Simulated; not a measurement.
# Timings for C6H15N: r²SCAN, CCSD(T) and more

C6H15N (SMILES CCC(C)(N)CC) has 22 atoms, and is taken here as neutral and with spin multiplicity 1. A run at the CCSD(T)/def2-SVP level (173 basis functions) needed 38 s, on 2 threads of an Intel Xeon 6975P-C (Granite Rapids). Every run below took under a minute.

Neighbour distances: C–N 1.47 Å, C–C 1.52 to 1.54 Å, N–H 1.02 Å, C–H 1.10 to 1.11 Å. Single points, run with an electronic-structure code. Hardware for each run: 2 threads of an Intel Xeon 6975P-C (Granite Rapids).

| Method | Basis | Energy (hartree) | Correlation energy (hartree) | Wall time | Notes |
| --- | --- | --- | --- | --- | --- |
| MP2 | def2-TZVPP (427 functions) | −291.78460 | −1.28684 | 17 s | 7 frozen orbitals |
| CCSD(T) | def2-SVP (173 functions) | −291.35991 | −1.17865 | 38 s | 7 frozen orbitals |

No cost ratio is given, since the runs differ in settings.

Another geometry was used too. Neighbour distances: C–N 1.46 Å, C–C 1.52 to 1.54 Å, N–H 1.01 Å, C–H 1.09 Å. Single point, run with an electronic-structure code. Settings: def2-SVP (173 functions); no search from other starts. r²SCAN-D4 took 2.4 s on 2 threads of an Intel Xeon 6975P-C (Granite Rapids). Result: energy −292.03021 hartree.

The CCSD(T)/def2-SVP run was launched with `dft run input.yaml --threads 2 --pin off --max-ram 5220MiB --events-out events.jsonl --progress --plain --runs-dir runs`.

Times are wall-clock times, each measured once on a host shared with other jobs, which makes it rough. The program was a development build of December 2026, and later builds may differ in speed. Unless noted, its times include a search for a lower state from other starts. The results hold for the settings shown, and need not be converged.
